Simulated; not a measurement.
# C2H2F6GeO2: results and run times by method

C2H2F6GeO2 (SMILES FC(F)(F)[O][GeH2][O]C(F)(F)F) has 13 atoms, and is taken here as neutral and with spin multiplicity 1. A run at the CCSD(T)/def2-TZVPP level (386 basis functions) needed 65 s, on one NVIDIA H100 GPU and 4 threads of an AMD EPYC 7R13 (Zen 3). Every run below took under five minutes.

Neighbour distances: Ge–O 1.79 to 1.80 Å, C–F 1.32 to 1.35 Å, C–O 1.33 Å, Ge–H 1.52 Å. Single points, computed with an electronic-structure code. Hardware for each run: one NVIDIA H100 GPU and 4 threads of an AMD EPYC 7R13 (Zen 3).

| Method | Basis | Energy (hartree) | Correlation energy (hartree) | HOMO–LUMO gap (eV) | Dipole (D) | Wall time | Notes |
| --- | --- | --- | --- | --- | --- | --- | --- |
| BLYP-D4 | def2-TZVPP (386 functions) | −2904.36114 | – | 7.38 | – | 4.5 s |  |
| revPBE-D4 | def2-TZVPP (386 functions) | −2903.96295 | – | 7.46 | – | 2.8 s |  |
| B97M-V | def2-TZVPP (386 functions) | −2903.73468 | – | 8.19 | – | 4.7 s |  |
| r²SCAN-D4 | def2-TZVPP (386 functions) | −2904.02654 | – | 8.16 | 3.05 | 4.4 s | also forces |
| BHLYP-D4 | def2-TZVPP (386 functions) | −2904.03807 | – | 12.63 | – | 2.8 s |  |
| HSE06-D4 | def2-TZVPP (386 functions) | −2903.28444 | – | 9.32 | – | 9.0 s |  |
| PBE0-D4 | def2-TZVPP (386 functions) | −2903.31780 | – | 10.11 | – | 3.9 s |  |
| PBE-QIDH | def2-TZVPP (386 functions) | −2902.88264 | – | – | – | 4.2 s | 19 frozen orbitals |
| MP2 | def2-QZVPP (719 functions) | −2902.13691 | −2.96816 | – | – | 7.0 s | 19 frozen orbitals |
| RPA@PBE | def2-TZVPP (386 functions) | −2902.66417 | −3.73804 | – | – | 8.0 s | 19 frozen orbitals |
| CCSD(T) | def2-TZVPP (386 functions) | −2901.68255 | −2.59173 | – | – | 65 s | 19 frozen orbitals |

No ratio to BLYP-D4/def2-TZVPP is drawn for the higher levels, because of different settings or a GPU on a shared host.

The CCSD(T)/def2-TZVPP run was launched with `dft run in.yaml --threads 4 --pin off --events-out ev --progress --plain --max-ram 66560MiB --backend cuda --devices 0, --max-vram 37GiB`.

Times are wall-clock times, each measured once on a shared host, where other jobs can slow it. Other jobs may have used the GPU too. The times of the program are those of a development build of December 2026. Unless noted, its times include a search for a lower state from other starts. Results belong to these settings; their convergence is not shown here.
